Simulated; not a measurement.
# What HF and r²SCAN cost for GaAlSnH3

GaAlSnH3 has 6 atoms, and is taken here as neutral and with spin multiplicity 2. A run at the r²SCAN-D4/def2-SVP level (91 basis functions) finished in 2.2 s, on 2 threads of an Intel Xeon 6975P-C (Granite Rapids). Every run below took under a minute.

Neighbour distances: Al–Sn 2.69 Å, Ga–Al 2.68 Å, Sn–H 1.83 Å, Al–H 1.61 Å. No bond of normal length joins GaAlSnH2 and H, which come within 2.17 Å. Single points, run with an electronic-structure code. Settings: unrestricted. Hardware for each run: 2 threads of an Intel Xeon 6975P-C (Granite Rapids).
- r²SCAN-D4 (def2-SVP, 91 functions; no search from other starts; core potential): 2.2 s; energy −2383.04590 hartree
- HF (STO-3G, 57 functions): 12 s; energy −8104.88666 hartree

No cost ratio is given, since the runs differ in settings. ⟨S²⟩ of the unrestricted determinant reaches 1.96, against 0.75 for a pure spin state.

The r²SCAN-D4/def2-SVP run was launched with `dft run input.yaml --threads 2 --pin off --max-ram 4350MiB --events-out events.jsonl --progress --plain --runs-dir runs`.

Times are wall-clock times, each measured once on a host shared with other jobs, which makes it rough. The program was a development build of December 2026, and later builds may differ in speed. Unless noted, its times include a search for a lower state from other starts. The results hold for the settings shown, and need not be converged.
